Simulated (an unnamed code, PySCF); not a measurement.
# C5H7Cl: results and run times by method

C5H7Cl (SMILES ClC1=CCCC1) has 13 atoms, and is taken here as neutral and with spin multiplicity 1. A run at the MP2/def2-TZVPP level (295 basis functions) finished in 15 s in the unnamed code, on 2 threads of an Intel Xeon at 2.7 GHz.

Neighbour distances: C–Cl 1.72 Å, C–C 1.33 to 1.54 Å, C–H 1.08 to 1.10 Å. NMR calculations, run with PySCF 2.14.0 (with in-house routines). Settings: pcSseg-2 (321 functions); density fitting. Each one ran with 1 thread of an Arm Neoverse N1.

| Method | Mean C shielding (ppm) | Mean H shielding (ppm) | HOMO–LUMO gap (eV) | Notes |
| --- | --- | --- | --- | --- |
| KT3 | 108.2 | 28.73 | 5.02 |  |
| B97-2 | 107.4 | 28.79 | 6.75 |  |
| PBE0 | 107.0 | 28.66 | 7.04 | also field gradients and fields on a grid |
| ωB97X-D | 106.9 | 28.82 | 10.66 |  |

With matching settings and hardware, ωB97X-D took about as long as KT3. No ratio to KT3 is drawn for PBE0, since the runs differ in settings.

Another geometry was used too. Neighbour distances: C–Cl 1.74 Å, C–C 1.34 to 1.55 Å, C–H 1.09 to 1.11 Å. Single points, run with the unnamed code. Hardware for each run: 2 threads of an Intel Xeon at 2.7 GHz.

| Method | Basis | Energy (hartree) | Correlation energy (hartree) | Wall time | Notes |
| --- | --- | --- | --- | --- | --- |
| MP2 | def2-TZVPP (295 functions) | −653.99377 | −1.01551 | 15 s | 10 frozen orbitals |
| CCSD(T) | def2-SVP (123 functions) | −653.51408 | −0.90572 | 19 s | 10 frozen orbitals |

No ratio is drawn from the two times, since the runs differ in settings.

Another geometry was used too. Neighbour distances: C–Cl 1.72 Å, C–C 1.32 to 1.54 Å, C–H 1.07 to 1.09 Å. Single point, computed with the unnamed code. Settings: def2-SVP (123 functions); no search from other starts. r²SCAN-D4 took 2.1 s on 2 threads of an Intel Xeon at 2.7 GHz. Result: energy −654.49242 hartree.

The MP2/def2-TZVPP run was launched with `dft run input.yaml --threads 2 --pin off --max-ram 4350MiB --events-out events.jsonl --progress --plain --runs-dir runs`.

Times are wall-clock times, each measured once on a host shared with other jobs, which makes it rough. The unnamed code was a development build of December 2026, and later builds may differ in speed. Unless noted, its times include a search for a lower state from other starts. Results belong to these settings; their convergence is not shown here.
